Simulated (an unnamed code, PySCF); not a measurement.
# What CCSD(T) cost for C5H5N3S

C5H5N3S (SMILES N#CCCc1ncns1) has 14 atoms, and is taken here as neutral and with spin multiplicity 1. A run at the CCSD(T)/def2-SVP level (155 basis functions) finished in 51 s in the unnamed code, on 4 threads of an Arm Neoverse V1.

Neighbour distances include: N–S 1.63 Å, C–S 1.74 Å, C–N 1.14 to 1.34 Å, C–C 1.44 to 1.54 Å. TDDFT calculations with polarisability, computed with PySCF 2.14.0 (with in-house routines). Settings: density fitting. Hardware for each run: 1 thread of an Arm Neoverse V2.

| Method | Basis | Lowest singlet excitation (eV) | HOMO–LUMO gap (eV) | Notes |
| --- | --- | --- | --- | --- |
| B97-D | def2-SVPD (227 functions) | 4.76 | 4.59 | 3 singlets and 2 triplets; Tamm–Dancoff |
| PBE0 | def2-SVPD (227 functions) | 5.26 | 6.54 | 6 singlets and 5 triplets; Tamm–Dancoff |
| X3LYP | IGLO-II (241 functions) | 5.19 | 6.31 | 3 singlets and 2 triplets |

No ratio to B97-D/def2-SVPD is drawn for PBE0/def2-SVPD or X3LYP/IGLO-II, since the runs differ in settings.

Another geometry was used too. Neighbour distances include: N–S 1.67 Å, C–S 1.74 Å, C–N 1.16 to 1.36 Å, C–C 1.46 to 1.53 Å. Single points, run with the unnamed code. Hardware for each run: 4 threads of an Arm Neoverse V1.

| Method | Basis | Energy (hartree) | Correlation energy (hartree) | Wall time | Notes |
| --- | --- | --- | --- | --- | --- |
| MP2 | def2-TZVPP (360 functions) | −754.80531 | −1.55185 | 14 s | 13 frozen orbitals |
| CCSD(T) | def2-SVP (155 functions) | −754.06669 | −1.36534 | 51 s | 13 frozen orbitals |

No cost ratio is given, since the runs differ in settings.

Another geometry was used too. Neighbour distances include: N–S 1.63 Å, C–S 1.75 Å, C–N 1.14 to 1.34 Å, C–C 1.44 to 1.53 Å. Single point, computed with the unnamed code. Settings: def2-SVP (155 functions); no search from other starts. r²SCAN-D4 took 2.3 s on 4 threads of an Arm Neoverse V1. Result: energy −755.34205 hartree.

The CCSD(T)/def2-SVP run was launched with `dft run input.yaml --threads 4 --pin off --max-ram 7830MiB --events-out events.jsonl --progress --plain --runs-dir runs`.

Times are wall-clock times, each measured once on a host shared with other jobs, which makes it rough. The times of the unnamed code are those of a development build of December 2026. Unless noted, its times include a search for a lower state from other starts. Results belong to these settings; their convergence is not shown here.
